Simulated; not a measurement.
# The cost of calculations on C4H5BrF2Si

C4H5BrF2Si (SMILES F[SiH](F)CC#CCBr) has 13 atoms, and is taken here as neutral and with spin multiplicity 1. A run at the CCSD(T)/def2-SVP level (159 basis functions) took 73 s, on 4 threads of an Arm Neoverse V1.

Neighbour distances include: C–Br 1.99 Å, Si–F 1.62 Å, Si–C 1.88 Å, C–C 1.21 to 1.46 Å. Single points, computed with an electronic-structure code. Each one ran with 4 threads of an Arm Neoverse V1.

| Method | Basis | Energy (hartree) | Correlation energy (hartree) | HOMO–LUMO gap (eV) | Dipole (D) | Wall time | Notes |
| --- | --- | --- | --- | --- | --- | --- | --- |
| PBE0 | def2-SVPD (231 functions) | −3217.39407 | – | 6.54 | 2.75 | 8.4 s | also forces |
| MP2 | def2-TZVPP (346 functions) | −3216.38504 | −1.52581 | – | – | 14 s | 20 frozen orbitals |
| CCSD(T) | def2-SVP (159 functions) | −3215.29465 | −1.29413 | – | – | 73 s | 20 frozen orbitals |

No ratio to PBE0/def2-SVPD is drawn for MP2/def2-TZVPP or CCSD(T)/def2-SVP, since the runs differ in settings.

Another geometry was used too. Neighbour distances include: C–Br 1.98 Å, Si–F 1.60 Å, Si–C 1.90 Å, C–C 1.20 to 1.44 Å. Single point, computed with an electronic-structure code. Settings: def2-SVP (159 functions); no search from other starts. r²SCAN-D4 took 2.4 s on 4 threads of an Arm Neoverse V1. Result: energy −3217.94639 hartree.

The CCSD(T)/def2-SVP run was launched with `dft run input.yaml --threads 4 --pin off --max-ram 7830MiB --events-out events.jsonl --progress --plain --runs-dir runs`.

Times are wall-clock times, each measured once on a shared host, where other jobs can slow it. The program was a development build of December 2026, and later builds may differ in speed. Unless noted, its times include a search for a lower state from other starts. Results belong to these settings; their convergence is not shown here.
